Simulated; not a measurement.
# What PBE and CCSD(T) cost for WS2

WS2 has 3 atoms, and is taken here as neutral and with spin multiplicity 3, which need not be its ground state. A run at the CCSD(T)/def2-TZVPP level (140 basis functions) finished in 79 s, on 2 threads of an Arm Neoverse N1, building on an earlier run. Every run below took under five minutes.

Neighbour distances: W–S 2.13 Å. Single points, computed with an electronic-structure code. Settings: unrestricted; no search from other starts; core potential; started from an earlier run. Each one ran with 2 threads of an Arm Neoverse N1.

| Method | Basis | Energy (hartree) | Correlation energy (hartree) | Wall time | Notes |
| --- | --- | --- | --- | --- | --- |
| BLYP-D4 | def2-TZVP (114 functions) | −863.53385 | – | 5.5 s |  |
| PBE-D4 | def2-TZVP (114 functions) | −863.24194 | – | 4.5 s |  |
| B97M-V | def2-TZVP (114 functions) | −863.31723 | – | 25 s |  |
| r²SCAN-D4 | def2-TZVP (114 functions) | −863.51693 | – | 14 s |  |
| HF | def2-TZVP (114 functions) | −861.50883 | – | 11 s |  |
| B3LYP-D4 | def2-TZVP (114 functions) | −863.58505 | – | 7.0 s |  |
| HSE06-D4 | def2-TZVP (114 functions) | −863.22470 | – | 7.0 s |  |
| ωB97M-V | def2-TZVP (114 functions) | −863.37809 | – | 64 s |  |
| B2PLYP | def2-TZVP (114 functions) | −863.13485 | – | 12 s | 10 frozen orbitals |
| MP2 | def2-TZVP (114 functions) | −862.17042 | −0.66158 | 7.0 s | 10 frozen orbitals |
| RPA@PBE | def2-TZVP (114 functions) | −862.48562 | −1.04128 | 7.5 s | 10 frozen orbitals |
| CCSD(T) | def2-TZVPP (140 functions) | −862.31574 | −0.80423 | 79 s | 10 frozen orbitals |

No ratio to PBE-D4/def2-TZVP is drawn for the higher levels, because of different settings or a start from an earlier run. ⟨S²⟩ of the unrestricted determinant reaches 2.69, against 2.00 for a pure spin state. The T1 diagnostic reaches 0.064, so coupled cluster is less dependable here than usual.

The CCSD(T)/def2-TZVPP run was launched with `dft run in.yaml --threads 2 --pin off --events-out ev --progress --plain --max-ram 4352MiB`.

Each time is the wall time of a single run on a host shared with other jobs, which makes it rough. The program was a development build of December 2026, and later builds may differ in speed. Results belong to these settings; their convergence is not shown here.
